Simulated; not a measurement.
# The cost of calculations on Si2H3SeCl

Si2H3SeCl (SMILES Cl[Si]1[SiH2][SeH+]1) has 7 atoms, and is taken here with a charge of +1 and with spin multiplicity 2. A run at the CCSD(T)/def2-SVP level (101 basis functions) needed 13 s, on 2 threads of an Intel Xeon 6975P-C (Granite Rapids). Every run below took under a minute.

Neighbour distances include: Si–Se 2.43 to 2.50 Å, Si–Cl 2.02 Å, Si–Si 2.31 Å, Se–H 1.48 Å. Single points, computed with an electronic-structure code. Settings: unrestricted. Each one ran with 2 threads of an Intel Xeon 6975P-C (Granite Rapids).

| Method | Basis | Energy (hartree) | Correlation energy (hartree) | Wall time | Notes |
| --- | --- | --- | --- | --- | --- |
| MP2 | def2-TZVPP (216 functions) | −3439.41955 | −0.66058 | 6.6 s | 24 frozen orbitals |
| CCSD(T) | def2-SVP (101 functions) | −3438.68435 | −0.59259 | 13 s | 24 frozen orbitals |

No cost ratio is given, since the runs differ in settings.

The CCSD(T)/def2-SVP run was launched with `dft run input.yaml --threads 2 --pin off --max-ram 4350MiB --events-out events.jsonl --progress --plain --runs-dir runs`.

Times are wall-clock times, each measured once on a host shared with other jobs, which makes it rough. The program was a development build of December 2026, and later builds may differ in speed. Unless noted, its times include a search for a lower state from other starts. The results hold for the settings shown, and need not be converged.
